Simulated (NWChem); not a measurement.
# BP2H5 at 3 levels of theory: results, times and hardware

BP2H5 (SMILES PBP) has 8 atoms, and is taken here as neutral and with spin multiplicity 1. A run at the B3LYP/6-31G* level (63 basis functions) needed 24 s in NWChem, on 1 thread of an Intel Xeon Platinum 8488C (Sapphire Rapids). Every run below took under a minute.

Neighbour distances: B–P 1.87 Å, P–H 1.38 Å, B–H 1.17 Å. Single points with forces, computed with NWChem 7.3.0. Hardware for each run: 1 thread of an Intel Xeon Platinum 8488C (Sapphire Rapids).
- BP86 (def2-SVPD, 108 functions): 28 s; energy −710.38135 hartree, HOMO–LUMO gap 3.80 eV, dipole 0.16 D
- HF (3-21G, 45 functions): 2.0 s; energy −705.39397 hartree, dipole 0.28 D
- B3LYP (6-31G*, 63 functions; Cartesian functions): 24 s; energy −710.54225 hartree, HOMO–LUMO gap 5.48 eV, dipole 0.02 D

No ratio to BP86/def2-SVPD is drawn for B3LYP/6-31G*, since the runs differ in settings.

The B3LYP/6-31G* run was launched with `python run.py`.

Times are wall-clock times, each measured once on a host shared with other jobs, which makes it rough. The results hold for the settings shown, and need not be converged.
